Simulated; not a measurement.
# C2H7OPS: results and run times by method

C2H7OPS (SMILES CC(O)SP) has 12 atoms, and is taken here as neutral and with spin multiplicity 3, which need not be its ground state. A run at the r²SCAN50-D3(BJ)/def2-TZVPP level (275 basis functions) took 15 s, on 4 threads of an Arm Neoverse V1.

Neighbour distances include: P–S 2.10 Å, C–S 1.84 Å, C–O 1.40 Å, C–C 1.51 Å. Single points, run with an electronic-structure code. Settings: unrestricted. Each one ran with 4 threads of an Arm Neoverse V1.
- PBE (ANO-RCC-VTZP, 256 functions): 2.3 min; energy −896.61079 hartree
- r²SCAN50-D3(BJ) (def2-TZVPP, 275 functions; no search from other starts; also forces): 15 s; energy −894.90945 hartree, dipole 4.62 D

No ratio is drawn from the two times, since the runs differ in settings.

The r²SCAN50-D3(BJ)/def2-TZVPP run was launched with `dft run in.yaml --threads 4 --pin off --events-out ev --progress --plain --max-ram 10444MiB`.

Each time is the wall time of a single run on a shared host, where other jobs can slow it. The times of the program are those of a development build of December 2026. Unless noted, its times include a search for a lower state from other starts. Results belong to these settings; their convergence is not shown here.
